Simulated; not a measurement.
# C2H4Si2 at 3 levels of theory: results, times and hardware

C2H4Si2 (SMILES [SiH3]C1=[Si]=C1) has 8 atoms, and is taken here as neutral and with spin multiplicity 1. A run at the CCSD(T)/def2-TZVP level (160 basis functions) finished in 31 s, on 2 threads of an Intel Xeon at 2.5 GHz (Skylake/Cascade Lake). Every run below took under a minute.

Neighbour distances: Si–C 1.83 to 1.86 Å, C–C 1.35 Å, Si–H 1.49 to 1.50 Å, C–H 1.10 Å. Single points, computed with an electronic-structure code. Each run used 2 threads of an Intel Xeon at 2.5 GHz (Skylake/Cascade Lake).
- PBE0 (def2-TZVPD, 196 functions; also forces): 9.9 s; energy −657.21780 hartree, HOMO–LUMO gap 5.32 eV, dipole 0.72 D
- CCSD(T) (def2-TZVP, 160 functions; 12 frozen orbitals): 31 s; energy −656.47928 hartree, correlation energy −0.58266 hartree

No cost ratio is given, since the runs differ in settings.

Another geometry was used too. Neighbour distances: Si–C 1.87 to 1.92 Å, C–C 1.35 Å, Si–H 1.47 Å, C–H 1.08 Å. Single point, run with an electronic-structure code. Settings: def2-SVP (84 functions); no search from other starts. r²SCAN-D4 took 2.7 s on 2 threads of an Intel Xeon at 2.5 GHz (Skylake/Cascade Lake). Result: energy −657.16799 hartree.

The CCSD(T)/def2-TZVP run was launched with `dft run input.yaml --threads 2 --pin off --max-ram 4350MiB --events-out events.jsonl --progress --plain --runs-dir runs`.

Each time is the wall time of a single run on a host shared with other jobs, which makes it rough. The times of the program are those of a development build of December 2026. Unless noted, its times include a search for a lower state from other starts. Results belong to these settings; their convergence is not shown here.
